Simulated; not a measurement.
# Mg2O2 at 6 levels of theory: results, times and hardware

Mg2O2 has 4 atoms, and is taken here with a charge of −1 and with spin multiplicity 2. A run at the CCSD(T)/def2-TZVPPD level (150 basis functions) took 2.7 min, on 4 threads of an Arm Neoverse V2, building on an earlier run. Every run below took under five minutes.

Neighbour distances: Mg–O 1.98 Å, O–O 1.58 Å. Single points, computed with an electronic-structure code. Settings: unrestricted; no search from other starts; started from an earlier run. Each run used 4 threads of an Arm Neoverse V2.
- PBE-D4 (def2-TZVPD, 150 functions; also forces): 1.9 s; energy −550.29313 hartree
- r²SCAN-D4 (def2-TZVPD, 150 functions): 4.5 s; energy −550.55753 hartree
- CAM-B3LYP-D4 (def2-TZVPD, 150 functions): 3.2 s; energy −550.63068 hartree
- PBE0-D4 (def2-TZVPD, 150 functions): 2.3 s; energy −550.30630 hartree
- ωB97M-V (def2-TZVPD, 150 functions): 20 s; energy −550.60681 hartree
- CCSD(T) (def2-TZVPPD, 150 functions; 4 frozen orbitals): 2.7 min; energy −549.90668 hartree, correlation energy −0.92218 hartree

No ratio to PBE-D4/def2-TZVPD is drawn for the higher levels, since the runs differ in settings. The highest filled level lies above zero in at least one run, where the extra charge is then held only by the finite basis. ⟨S²⟩ of the unrestricted determinant reaches 1.34, against 0.75 for a pure spin state. The T1 diagnostic reaches 0.077, so coupled cluster is less dependable here than usual.

The CCSD(T)/def2-TZVPPD run was launched with `dft run in.yaml --threads 4 --pin off --events-out ev --progress --plain --max-ram 3916MiB`.

Times are wall-clock times, each measured once on a host shared with other jobs, which makes it rough. The program was a development build of December 2026, and later builds may differ in speed. Results belong to these settings; their convergence is not shown here.
